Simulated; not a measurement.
# CH4Cl2SSi at 12 levels of theory: results, times and hardware

CH4Cl2SSi (SMILES C[Si](S)(Cl)Cl) has 9 atoms, and is taken here as neutral and with spin multiplicity 1. A run at the CCSD(T)/def2-TZVPP level (255 basis functions) finished in 2.2 min, on 4 threads of an Arm Neoverse V2. Every run below took under five minutes.

Neighbour distances include: Si–Cl 2.04 to 2.05 Å, Si–S 2.12 Å, Si–C 1.85 Å, S–H 1.35 Å. Single points, computed with an electronic-structure code. Hardware for each run: 4 threads of an Arm Neoverse V2.

| Method | Basis | Energy (hartree) | Correlation energy (hartree) | HOMO–LUMO gap (eV) | Dipole (D) | Wall time | Notes |
| --- | --- | --- | --- | --- | --- | --- | --- |
| LDA | def2-TZVPP (255 functions) | −1642.93978 | – | 5.67 | – | 1.4 s |  |
| BLYP-D4 | def2-TZVPP (255 functions) | −1648.80295 | – | 5.67 | – | 2.2 s |  |
| B97M-V | def2-TZVPP (255 functions) | −1648.41625 | – | 6.37 | – | 11 s |  |
| r²SCAN-D4 | def2-TZVPP (255 functions) | −1648.69150 | – | 6.35 | 2.30 | 5.5 s | also forces |
| HF | cc-pVTZ (222 functions) | −1645.90696 | – | – | – | 15 s | unrestricted |
| HSE06-D4 | def2-TZVPP (255 functions) | −1648.19035 | – | 7.17 | – | 4.1 s |  |
| PBE0-D4 | def2-TZVPP (255 functions) | −1648.22267 | – | 7.96 | – | 3.8 s |  |
| r²SCAN0-D4 | def2-TZVPP (255 functions) | −1648.67549 | – | 8.35 | – | 6.5 s |  |
| B2PLYP | def2-TZVPP (255 functions) | −1648.27752 | – | – | – | 6.0 s | 21 frozen orbitals |
| MP2 | def2-QZVPP (457 functions) | −1646.85991 | −0.92707 | – | – | 21 s | 21 frozen orbitals |
| RPA@PBE | def2-TZVPP (255 functions) | −1647.24631 | −1.42219 | – | – | 4.7 s | 21 frozen orbitals |
| CCSD(T) | def2-TZVPP (255 functions) | −1646.83984 | −0.95448 | – | – | 2.2 min | 21 frozen orbitals |

On like hardware and at like settings, B2PLYP/def2-TZVPP took about 4.5 times as long as LDA/def2-TZVPP, RPA@PBE/def2-TZVPP about 3.5 times and CCSD(T)/def2-TZVPP about 97 times. No ratio to LDA/def2-TZVPP is drawn for r²SCAN-D4/def2-TZVPP or MP2/def2-QZVPP, since the runs differ in settings.

The CCSD(T)/def2-TZVPP run was launched with `dft run in.yaml --threads 4 --pin off --events-out ev --progress --plain --max-ram 10444MiB`.

Times are wall-clock times, each measured once on a host shared with other jobs, which makes it rough. The times of the program are those of a development build of December 2026. Unless noted, its times include a search for a lower state from other starts. Results belong to these settings; their convergence is not shown here.
